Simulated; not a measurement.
Timings for K3SnSb3: PBEsol and r²SCAN

The system is a crystal of composition K3SnSb3. A relaxation of cell and atoms at the r²SCAN+rVV10 level (7 atoms, 6×6×4 k mesh) finished in 2.5 min, on 4 threads of an Intel Xeon Platinum 8259CL (Cascade Lake). Every run below took under five minutes.

Starting cell: 7 atoms, space group Cm, edges of 9.034, 9.034 and 6.935 Å, angles of 95.5°, 95.5° and 27.5°, 37.17 Å³ per atom. Relaxation of cell and atoms, computed with an electronic-structure code. Settings: plane waves to 500 eV with PAW; a 6×6×4 k mesh; no spin polarisation. r²SCAN+rVV10 took 2.5 min on 4 threads of an Intel Xeon Platinum 8259CL (Cascade Lake). Result: relaxed volume 37.33 Å³/atom, gap 0.21 eV.

Starting cell: 7 atoms, space group P1, edges of 8.896, 8.891 and 7.008 Å, angles of 94.2°, 94.6° and 28.5°, 37.65 Å³ per atom. Relaxation of cell and atoms, computed with an electronic-structure code. Further output: fields on a grid. Settings: plane waves to 420 eV with PAW; a 4×4×4 k mesh; no spin polarisation. PBEsol took 65 s on 4 threads of an Intel Xeon Platinum 8259CL (Cascade Lake). Result: relaxed volume 37.25 Å³/atom, gap 0.26 eV.

The r²SCAN+rVV10 run was launched with:
    dft run input.yaml --threads 4 --pin off --max-ram 4608MiB --backend cpu --events-out ev --progress --plain --runs-dir out

Each time is the wall time of a single run on a shared host, where other jobs can slow it. The times of the program are those of a development build of December 2026. Gaps are read on the k mesh, which can miss the band edges. Results belong to these settings; their convergence is not shown here.
